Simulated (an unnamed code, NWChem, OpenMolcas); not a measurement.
# CH6NPSi at 16 levels of theory: results, times and hardware

CH6NPSi (SMILES C1NP[SiH2]1) has 10 atoms, and is taken here as neutral and with spin multiplicity 1. A run at the CCSD(T)/def2-TZVPP level (230 basis functions) needed 84 s in the unnamed code, on 2 threads of an Arm Neoverse V2.

Neighbour distances include: Si–P 2.26 Å, P–N 1.74 Å, Si–C 1.90 Å, C–N 1.47 Å. Single points, computed with the unnamed code. Each run used 2 threads of an Arm Neoverse V2.

| Method | Basis | Energy (hartree) | Correlation energy (hartree) | HOMO–LUMO gap (eV) | Dipole (D) | Wall time | Notes |
| --- | --- | --- | --- | --- | --- | --- | --- |
| LDA | def2-TZVPP (230 functions) | −724.08873 | – | 4.09 | – | 1.4 s |  |
| BLYP-D4 | def2-TZVPP (230 functions) | −727.31328 | – | 4.22 | – | 2.5 s |  |
| B97M-V | def2-TZVPP (230 functions) | −727.17606 | – | 4.79 | – | 13 s |  |
| r²SCAN-D4 | def2-TZVPP (230 functions) | −727.23727 | – | 4.73 | 1.71 | 6.0 s | also forces |
| HSE06-D4 | def2-TZVPP (230 functions) | −726.97072 | – | 5.55 | – | 3.7 s |  |
| PBE0-D4 | def2-TZVPP (230 functions) | −726.99020 | – | 6.32 | – | 3.5 s |  |
| r²SCANh-D4 | def2-TZVPP (230 functions) | −727.22962 | – | 5.51 | – | 6.5 s |  |
| B2PLYP | def2-TZVPP (230 functions) | −727.01539 | – | – | – | 6.5 s | 12 frozen orbitals |
| MP2 | def2-QZVPP (434 functions) | −726.23533 | −0.70064 | – | – | 23 s | 12 frozen orbitals |
| RPA@PBE | def2-TZVPP (230 functions) | −726.58268 | −1.12491 | – | – | 6.0 s | 12 frozen orbitals |
| CCSD(T) | def2-TZVPP (230 functions) | −726.24243 | −0.73119 | – | – | 84 s | 12 frozen orbitals |

With matching settings and hardware, B2PLYP/def2-TZVPP took about 4.5 times as long as LDA/def2-TZVPP, RPA@PBE/def2-TZVPP about 4.1 times and CCSD(T)/def2-TZVPP about 58 times. No ratio to LDA/def2-TZVPP is drawn for r²SCAN-D4/def2-TZVPP or MP2/def2-QZVPP, since the runs differ in settings.

Neighbour distances include: Si–P 2.26 Å, P–N 1.74 Å, Si–C 1.90 Å, C–N 1.47 Å. Single points, computed with OpenMolcas 26.06. Settings: def2-SVP (94 functions). Each one ran with 1 thread of an AMD EPYC 7R43 (Zen 3).

| Method | Energy (hartree) | Correlation energy (hartree) | HOMO–LUMO gap (eV) | Dipole (D) | Notes |
| --- | --- | --- | --- | --- | --- |
| PBE | −726.57746 | – | 4.34 | 1.63 | also forces |
| r²SCAN | −726.90128 | – | 4.83 | 1.74 | also forces |
| HF | −725.17622 | – | 12.90 | 1.76 | also forces |
| PBE0 | −726.64999 | – | 6.54 | 1.70 | also forces |
| B2PLYP | −726.63797 | – | – | – | 12 frozen orbitals |
| MP2 | −725.69682 | −0.52060 | – | – | 12 frozen orbitals |
| CCSD(T) | −725.76894 | −0.59272 | – | – | 12 frozen orbitals |

MP2 gives 88 % of the correlation energy of CCSD(T).

The geometry is the same as just above. Single points, computed with NWChem 7.3.0. Settings: def2-SVP (94 functions). Each one ran with 1 thread of an Intel Xeon 6975P-C (Granite Rapids).

| Method | Energy (hartree) | Correlation energy (hartree) | HOMO–LUMO gap (eV) | Dipole (D) | Notes |
| --- | --- | --- | --- | --- | --- |
| PBE | −726.57746 | – | 4.34 | 1.63 | also forces |
| HF | −725.17622 | – | – | 1.76 | also forces |
| B3LYP | −727.04835 | – | 6.13 | 1.55 | also forces |
| MP2 | −725.69682 | −0.52060 | – | – | 12 frozen orbitals; also forces |
| CCSD(T) | −725.76894 | −0.59272 | – | – | 12 frozen orbitals |

At the same numerical settings on the same kind of machine, B3LYP took about as long as PBE. No ratio to PBE is drawn for MP2 or CCSD(T), since the runs differ in settings. MP2 gives 88 % of the correlation energy of CCSD(T).

The CCSD(T)/def2-TZVPP run was launched with `dft run in.yaml --threads 2 --pin off --events-out ev --progress --plain --max-ram 4352MiB`.

Each time is the wall time of a single run on a host shared with other jobs, which makes it rough. The times of the unnamed code are those of a development build of December 2026. Unless noted, its times include a search for a lower state from other starts. Results belong to these settings; their convergence is not shown here.
